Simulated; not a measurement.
# Timings for C4H11NSe: r²SCAN, CCSD(T) and more

C4H11NSe (SMILES CC[Se]CCN) has 17 atoms, and is taken here as neutral and with spin multiplicity 1. A run at the CCSD(T)/def2-SVP level (157 basis functions) took 61 s, on 4 threads of an Arm Neoverse V1. Every run below took under five minutes.

Neighbour distances include: C–Se 1.97 to 1.98 Å, C–N 1.46 Å, C–C 1.52 Å, N–H 1.02 Å. Single points, run with an electronic-structure code. Hardware for each run: 4 threads of an Arm Neoverse V1.
- MP2 (def2-TZVPP, 357 functions; 14 frozen orbitals): 13 s; energy −2613.43743 hartree, correlation energy −1.20037 hartree
- CCSD(T) (def2-SVP, 157 functions; 14 frozen orbitals): 61 s; energy −2612.78907 hartree, correlation energy −1.08726 hartree

No cost ratio is given, since the runs differ in settings.

Another geometry was used too. Neighbour distances include: C–Se 1.97 to 1.98 Å, C–N 1.45 Å, C–C 1.51 to 1.52 Å, N–H 1.01 to 1.02 Å. Single point, run with an electronic-structure code. Settings: def2-SVP (157 functions); no search from other starts. r²SCAN-D4 took 2.7 s on 4 threads of an Arm Neoverse V1. Result: energy −2614.75518 hartree.

The CCSD(T)/def2-SVP run was launched with `dft run input.yaml --threads 4 --pin off --max-ram 7830MiB --events-out events.jsonl --progress --plain --runs-dir runs`.

Each time is the wall time of a single run on a host shared with other jobs, which makes it rough. The program was a development build of December 2026, and later builds may differ in speed. Unless noted, its times include a search for a lower state from other starts. Results belong to these settings; their convergence is not shown here.
